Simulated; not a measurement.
# Timings for SiClF: PBE, CCSD(T) and more

SiClF has 3 atoms, and is taken here as neutral and with spin multiplicity 3, which need not be its ground state. A run at the CCSD(T)/def2-QZVPP level (197 basis functions) needed 62 s, on 4 threads of an Arm Neoverse N1.

Neighbour distances: Si–Cl 2.04 Å, Si–F 1.60 Å. Single points, run with an electronic-structure code. Settings: unrestricted.

| Method | Basis | Energy (hartree) | Correlation energy (hartree) | Wall time | Hardware | Notes |
| --- | --- | --- | --- | --- | --- | --- |
| LDA | cc-pVDZ (50 functions) | −846.22597 | – | 0.78 s | 1 thread, Arm Neoverse V1 |  |
| PBE | cc-pVDZ (50 functions) | −849.08401 | – | 1.3 s | 1 thread, Arm Neoverse V1 |  |
| r²SCAN | cc-pVDZ (50 functions) | −849.42226 | – | 3.2 s | 1 thread, Arm Neoverse V1 |  |
| HF | cc-pVDZ (50 functions) | −847.87855 | – | 0.48 s | 1 thread, Arm Neoverse V1 |  |
| B3LYP | cc-pVDZ (50 functions) | −849.54081 | – | 1.8 s | 1 thread, Arm Neoverse V1 |  |
| PBE0 | cc-pVDZ (50 functions) | −849.14843 | – | 1.9 s | 1 thread, Arm Neoverse V1 |  |
| ωB97M-V | cc-pVDZ (50 functions) | −849.44381 | – | 8.5 s | 1 thread, Arm Neoverse V1 |  |
| B2PLYP | cc-pVDZ (50 functions) | −849.17053 | – | 2.1 s | 1 thread, Arm Neoverse V1 | 11 frozen orbitals |
| RPA@PBE | cc-pVDZ (50 functions) | −848.43960 | −0.59379 | 1.9 s | 1 thread, Arm Neoverse V1 | 11 frozen orbitals |
| BCCD | cc-pVDZ (50 functions) | −848.27184 | −0.39329 | 2.5 s | 1 thread, Arm Neoverse V1 | 11 frozen orbitals |
| CCSD(T) | cc-pVDZ (50 functions) | −848.28079 | −0.40224 | 2.8 s | 1 thread, Arm Neoverse V1 | 11 frozen orbitals |
| CCSD(T) | def2-TZVPP (115 functions) | −848.50324 | −0.54813 | 5.5 s | 1 × NVIDIA H100 + 2 threads, AMD EPYC 7R13 (Zen 3) | 11 frozen orbitals |
| CCSD(T) | def2-QZVPP (197 functions) | −848.58136 | −0.59903 | 62 s | 4 threads, Arm Neoverse N1 | 11 frozen orbitals |
| CCSDT(Q) | cc-pVDZ (50 functions) | −848.28249 | −0.40393 | 71 s | 1 thread, Arm Neoverse V1 | 11 frozen orbitals |

No ratio to PBE/cc-pVDZ is drawn for the higher levels, because of different hardware or settings or searches for a lower state. CCSDT(Q)/cc-pVDZ lies 1.70 millihartree below CCSD(T)/cc-pVDZ.

Another geometry was used too. Neighbour distances: Si–Cl 2.05 Å, Si–F 1.59 Å. The geometry need not be a minimum. Single points, computed with an electronic-structure code. Each one ran with 1 thread of an Arm Neoverse V1.

| Method | Basis | Energy (hartree) | Correlation energy (hartree) | Wall time | Notes |
| --- | --- | --- | --- | --- | --- |
| PBE | cc-pVDZ (50 functions) | −849.08352 | – | 1.3 s | unrestricted |
| MP2 | def2-SVP (50 functions) | −847.92494 | −0.37188 | 0.39 s | 11 frozen orbitals; unrestricted |
| MRCISD+Q(4,5) | STO-3G (23 functions) | −838.23382 | – | 0.57 s | restricted open-shell |

No ratio to PBE/cc-pVDZ is drawn for MP2/def2-SVP or MRCISD+Q(4,5)/STO-3G, since the runs differ in settings.

The CCSD(T)/def2-QZVPP run was launched with `dft run in.yaml --threads 4 --pin off --events-out ev --progress --plain --max-ram 9574MiB`.

Each time is the wall time of a single run on a shared host, where other jobs can slow it. Other jobs may have used the GPU too. The program was a development build of December 2026, and later builds may differ in speed. Unless noted, its times include a search for a lower state from other starts. Results belong to these settings; their convergence is not shown here.
